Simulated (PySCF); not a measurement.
Timings for C2N2NdS2: BP86 and ωB97X

C2N2NdS2 has 7 atoms, and is taken here with a charge of +1 and with spin multiplicity 1. A run at the ωB97X level (125 basis functions) took 12 s in PySCF, on 2 threads of an Arm Neoverse V1, building on an earlier run.

Neighbour distances: Nd–N 2.13 Å, Nd–C 3.35 Å, C–S 1.56 Å, C–N 1.22 Å. Single points with forces, computed with PySCF 2.14.0. Settings: Nd lcecp-1-SVP with ECP49, N def2-SVP, C def2-SVP, S def2-SVP (125 functions); density fitting; 3 f electrons in the core, outside the multiplicity; started from an earlier run. Each one ran with 2 threads of an Arm Neoverse V1.

Method  Energy (hartree)  HOMO–LUMO gap (eV)  Wall time
BP86    −1015.65646       2.60                9.0 s
ωB97X   −1015.41775       7.99                12 s

No cost ratio is given, because of a start from an earlier run.

The ωB97X run was launched with:
    OMP_NUM_THREADS=2 python run.py

Times are wall-clock times, each measured once on a host shared with other jobs, which makes it rough. The results hold for the settings shown, and need not be converged.
